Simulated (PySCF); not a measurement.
# The cost of calculations on C7H4BrFO

C7H4BrFO (SMILES O=C(F)c1ccc(Br)cc1) has 14 atoms, and is taken here as neutral and with spin multiplicity 1. An NMR calculation at the PBE0/pcSseg-1 level (214 basis functions) needed 39 s in PySCF, on 1 thread of an Intel Xeon Platinum 8488C (Sapphire Rapids).

Neighbour distances include: C–Br 1.88 Å, C–F 1.34 Å, C–O 1.19 Å, C–C 1.39 to 1.48 Å. NMR calculations, computed with PySCF 2.14.0 (with in-house routines). Settings: pcSseg-1 (214 functions); density fitting; continuum solvent, chloroform. Hardware for each run: 1 thread of an Intel Xeon Platinum 8488C (Sapphire Rapids).

| Method | Mean C shielding (ppm) | Mean H shielding (ppm) | HOMO–LUMO gap (eV) | Wall time |
| --- | --- | --- | --- | --- |
| PBE0 | 41.4 | 23.13 | 5.50 | 39 s |
| WP04 | 28.4 | 23.74 | 4.48 | 39 s |
| ωB97X-D | 40.5 | 23.22 | 8.91 | 49 s |

Times are wall-clock times, each measured once on a host shared with other jobs, which makes it rough. Results belong to these settings; their convergence is not shown here.
